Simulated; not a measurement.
# How long does PBE0 take for C4H7Cu?

C4H7Cu has 12 atoms, and is taken here with a charge of +1 and with spin multiplicity 2. A run at the PBE0-D4/def2-TZVP level (211 basis functions) finished in 16 s, on 2 threads of an AMD EPYC 7R13 (Zen 3). Every run below took under a minute.

Neighbour distances: Cu–C 1.89 to 2.05 Å, C–C 1.35 to 1.37 Å, C–H 1.10 to 1.11 Å. Single points, run with an electronic-structure code. Settings: def2-TZVP (211 functions); unrestricted; no search from other starts. Each one ran with 2 threads of an AMD EPYC 7R13 (Zen 3).

| Method | Energy (hartree) | Wall time | Notes |
| --- | --- | --- | --- |
| PBE-D4 | −1796.42211 | 6.0 s | started from an earlier run |
| r²SCAN-D4 | −1796.76615 | 14 s | started from an earlier run |
| PBE0-D4 | −1796.42781 | 16 s |  |

No ratio to PBE-D4 is drawn for r²SCAN-D4 or PBE0-D4, because of different settings or a start from an earlier run.

The PBE0-D4 run was launched with `dft run in.yaml --threads 2 --pin off --events-out ev --progress --plain --max-ram 32768MiB --backend cpu`.

Times are wall-clock times, each measured once on a shared host, where other jobs can slow it. The times of the program are those of a development build of December 2026. Results belong to these settings; their convergence is not shown here.
